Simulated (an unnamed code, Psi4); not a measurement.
# What PBE and CCSD(T) cost for Be2H2F2

Be2H2F2 has 6 atoms, and is taken here as neutral and with spin multiplicity 1. A run at the CCSD(T)/def2-TZVPP level (128 basis functions) finished in 7.0 s in the unnamed code, on 4 threads of an Arm Neoverse V2, building on an earlier run.

Neighbour distances: Be–F 1.58 Å, Be–Be 2.22 Å, Be–H 1.34 Å. Single points, computed with the unnamed code. Settings: no search from other starts. Each run used 4 threads of an Arm Neoverse V2.

| Method | Basis | Energy (hartree) | Correlation energy (hartree) | HOMO–LUMO gap (eV) | Wall time | Notes |
| --- | --- | --- | --- | --- | --- | --- |
| PBE-D4 | def2-TZVP (112 functions) | −230.37921 | – | 6.42 | 0.40 s | started from an earlier run |
| r²SCAN-D4 | def2-TZVP (112 functions) | −230.54043 | – | 7.26 | 0.95 s | started from an earlier run |
| HF | 6-31G (40 functions) | −229.45839 | – | 15.29 | 0.10 s |  |
| B3LYP-D4 | def2-TZVP (112 functions) | −230.67217 | – | 8.17 | 0.55 s | started from an earlier run |
| HSE06-D4 | def2-TZVP (112 functions) | −230.38268 | – | 7.86 | 0.60 s | started from an earlier run |
| LC-ωPBE | def2-TZVP (112 functions) | −230.50033 | – | 13.45 | 0.50 s | started from an earlier run |
| PBE-QIDH | def2-TZVP (112 functions) | −230.38097 | – | – | 0.75 s | 2 frozen orbitals; started from an earlier run |
| MP2 | def2-TZVP (112 functions) | −230.24603 | −0.65852 | – | 0.35 s | 2 frozen orbitals; started from an earlier run |
| RPA@PBE | def2-TZVP (112 functions) | −230.60502 | −1.05292 | – | 0.85 s | 2 frozen orbitals; started from an earlier run |
| CCSD(T) | def2-TZVPP (128 functions) | −230.29044 | −0.70204 | – | 7.0 s | 2 frozen orbitals; started from an earlier run |

No ratio to PBE-D4/def2-TZVP is drawn for the higher levels, because of different settings or a start from an earlier run.

Another geometry was used too. Neighbour distances: Be–F 1.55 Å, Be–Be 2.15 Å, Be–H 1.28 Å. Single points, run with Psi4 1.11.

| Method | Basis | Energy (hartree) | Correlation energy (hartree) | HOMO–LUMO gap (eV) | Notes |
| --- | --- | --- | --- | --- | --- |
| FT97 | cc-pVQZ (280 functions) | −230.55770 | – | 6.71 | density fitting; also forces |
| B3LYP | 6-31G* (64 functions) | −230.57951 | – | 8.66 | Cartesian functions |
| PBE0-2 | pcseg-0 (34 functions) | −229.58744 | – | – | 4 frozen orbitals; DKH3; density fitting for correlation |
| MP2 | pcseg-2 (118 functions) | −230.19066 | −0.60268 | – | 2 frozen orbitals |

No ratio to FT97/cc-pVQZ is drawn for B3LYP/6-31G*, PBE0-2/pcseg-0 or MP2/pcseg-2, since the runs differ in hardware and settings.

The CCSD(T)/def2-TZVPP run was launched with `dft run in.yaml --threads 4 --pin off --events-out ev --progress --plain --max-ram 3916MiB`.

Times are wall-clock times, each measured once on a host shared with other jobs, which makes it rough. The times of the unnamed code are those of a development build of December 2026. The results hold for the settings shown, and need not be converged.
